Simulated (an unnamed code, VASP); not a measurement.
# CdSe at 4 levels of theory: results, times and hardware

The system is a crystal of composition CdSe. A run at the HSE06 level (2 atoms, 6×6×6 k mesh) took 28 s in the unnamed code, on 2 threads of an Arm Neoverse V1.

Cell: 2 atoms, space group Pm-3m, edges of 3.533 Å, angles of 90°, 22.05 Å³ per atom. Single points with forces and stress, run with the unnamed code. Settings: no spin polarisation.

| Method | Basis | k mesh | Gap (eV) | Pressure (GPa) | Wall time | Hardware | Notes |
| --- | --- | --- | --- | --- | --- | --- | --- |
| PBE | PAW, 420 eV | 8×8×8 | none | 1.2 | 1.6 s | 2 threads, Arm Neoverse V1 | also bands on a path |
| r²SCAN | PAW, 500 eV | 6×6×6 | none | 0.0 | 1.9 s | 4 threads, Arm Neoverse N1 |  |
| HSE06 | PAW, 420 eV | 6×6×6 | none | 0.1 | 28 s | 2 threads, Arm Neoverse V1 |  |

No ratio to PBE is drawn for r²SCAN or HSE06, since the runs differ in hardware or settings.

Another cell: 2 atoms, space group Pm-3m, edges of 3.557 Å, angles of 90°, 22.50 Å³ per atom. Single points, run with VASP 6.6.1. Settings: no spin polarisation.

| Method | Basis | k mesh | Gap (eV) | Pressure (GPa) | Hardware | Notes |
| --- | --- | --- | --- | --- | --- | --- |
| PBE | PAW (Cd, Se), 500 eV | 8×8×8 | none | 0.3 | 1 MPI rank, Intel Xeon Platinum 8259CL (Cascade Lake) | also fields on a grid |
| r²SCAN50 | PAW (Cd, Se), 440 eV | 4×4×4 | none | −3.9 | 1 MPI rank, Intel Xeon |  |

Starting cell: 2 atoms, space group Pm-3m, edges of 3.557 Å, angles of 90°, 22.50 Å³ per atom. Relaxation of cell and atoms, run with the unnamed code. Settings: plane waves to 500 eV with PAW; a 6×6×6 k mesh; no spin polarisation. r²SCAN took 6.3 s on 2 threads of an Arm Neoverse V1. Result: relaxed volume 22.05 Å³/atom, no gap.

The HSE06 run was launched with `dft run input.yaml --threads 2 --pin off --max-ram 2211MiB --backend cpu --events-out ev --progress --plain --runs-dir out`.

Each time is the wall time of a single run on a shared host, where other jobs can slow it. The unnamed code was a development build of December 2026, and later builds may differ in speed. The results hold for the settings shown, and need not be converged.
